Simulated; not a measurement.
How long does RPA@PBE take for GaBO?

GaBO has 3 atoms, and is taken here as neutral and with spin multiplicity 3, which need not be its ground state. A run at the RPA@PBE/cc-pVDZ level (55 basis functions) needed 6.5 s, on 1 thread of an AMD EPYC 7R13 (Zen 3).

Neighbour distances: Ga–O 1.88 Å, B–O 1.27 Å. Single points, run with an electronic-structure code. Settings: cc-pVDZ (55 functions); unrestricted. Hardware for each run: 1 thread of an AMD EPYC 7R13 (Zen 3).

Method   Energy (hartree)  Correlation energy (hartree)  Dipole (D)  Wall time  Notes
PBE      −2024.40851       –                             –           4.9 s
r²SCAN   −2024.75044       –                             1.37        8.5 s      also forces
HF       −2022.70368       –                             –           3.5 s
B3LYP    −2024.86586       –                             –           2.7 s
PBE0     −2024.44013       –                             1.06        2.8 s      also forces
ωB97X-V  −2024.57835       –                             –           7.5 s
B2PLYP   −2024.30365       –                             –           2.6 s      16 frozen orbitals
RPA@PBE  −2023.12121       −0.46635                      –           6.5 s      16 frozen orbitals

No ratio to PBE is drawn for the higher levels, because of different settings or searches for a lower state.

The RPA@PBE run was launched with:
    dft run in.yaml --threads 1 --pin off --events-out ev --progress --plain --max-ram 4096MiB --backend cpu

Times are wall-clock times, each measured once on a host shared with other jobs, which makes it rough. The program was a development build of December 2026, and later builds may differ in speed. Unless noted, its times include a search for a lower state from other starts. Results belong to these settings; their convergence is not shown here.
